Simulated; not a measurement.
# What PBE and CCSD(T) cost for C2H6ClNSi

C2H6ClNSi (SMILES NC=C[SiH2]Cl) has 11 atoms, and is taken here as neutral and with spin multiplicity 1. A run at the CCSD(T)/def2-TZVPP level (261 basis functions) finished in 2.1 min, on 4 threads of an Arm Neoverse V2.

Neighbour distances include: Si–Cl 2.07 Å, Si–C 1.82 Å, C–N 1.36 Å, C–C 1.35 Å. Single points, computed with an electronic-structure code. Each run used 4 threads of an Arm Neoverse V2.

| Method | Basis | Energy (hartree) | Correlation energy (hartree) | HOMO–LUMO gap (eV) | Dipole (D) | Wall time | Notes |
| --- | --- | --- | --- | --- | --- | --- | --- |
| PBE-D4 | def2-TZVPP (261 functions) | −883.88083 | – | 4.50 | 4.50 | 2.2 s | also forces |
| r²SCAN-D4 | def2-TZVPP (261 functions) | −884.25268 | – | 4.94 | 4.53 | 3.9 s | also forces |
| PBE0-D4 | def2-TZVPP (261 functions) | −883.95918 | – | 6.55 | – | 2.6 s |  |
| ωB97M-V | def2-TZVPP (261 functions) | −884.27941 | – | 10.69 | 4.36 | 9.5 s | also forces |
| ωB97X-V | def2-TZVPP (261 functions) | −884.23011 | – | 10.94 | – | 6.5 s |  |
| B2PLYP | def2-TZVPP (261 functions) | −884.01822 | – | – | – | 4.6 s | 13 frozen orbitals |
| MP2 | def2-QZVPP (491 functions) | −883.17120 | −0.90996 | – | – | 17 s | 13 frozen orbitals |
| CCSD(T) | def2-TZVPP (261 functions) | −883.16680 | −0.93374 | – | – | 2.1 min | 13 frozen orbitals |

On like hardware and at like settings, r²SCAN-D4/def2-TZVPP took about 1.8 times as long as PBE-D4/def2-TZVPP, and ωB97M-V/def2-TZVPP about 4.3 times. No ratio to PBE-D4/def2-TZVPP is drawn for the other higher levels, since the runs differ in settings.

The CCSD(T)/def2-TZVPP run was launched with `dft run in.yaml --threads 4 --pin off --events-out ev --progress --plain --max-ram 10444MiB`.

Times are wall-clock times, each measured once on a shared host, where other jobs can slow it. The program was a development build of December 2026, and later builds may differ in speed. Unless noted, its times include a search for a lower state from other starts. The results hold for the settings shown, and need not be converged.
